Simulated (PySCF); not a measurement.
# How long does PBE0 take for C8H11As?

C8H11As (SMILES C[AsH]Cc1ccccc1) has 20 atoms, and is taken here as neutral and with spin multiplicity 1. An NMR calculation at the PBE0/pcSseg-1 level (232 basis functions) needed 52 s in PySCF, on 1 thread of an Arm Neoverse V2. Every run below took under five minutes.

Neighbour distances: C–As 1.97 to 1.99 Å, C–C 1.39 to 1.50 Å, As–H 1.53 Å, C–H 1.09 to 1.10 Å. NMR calculations, computed with PySCF 2.14.0 (with in-house routines). Settings: pcSseg-1 (232 functions); density fitting. Each one ran with 1 thread of an Arm Neoverse V2.

| Method | Mean C shielding (ppm) | Mean H shielding (ppm) | HOMO–LUMO gap (eV) | Wall time | Notes |
| --- | --- | --- | --- | --- | --- |
| PBE0 | 78.1 | 26.71 | 6.34 | 52 s | continuum solvent, methanol |
| ωB97X-D | 77.7 | 27.02 | 9.79 | 68 s |  |

No cost ratio is given, since the runs differ in settings.

Each time is the wall time of a single run on a host shared with other jobs, which makes it rough. Results belong to these settings; their convergence is not shown here.
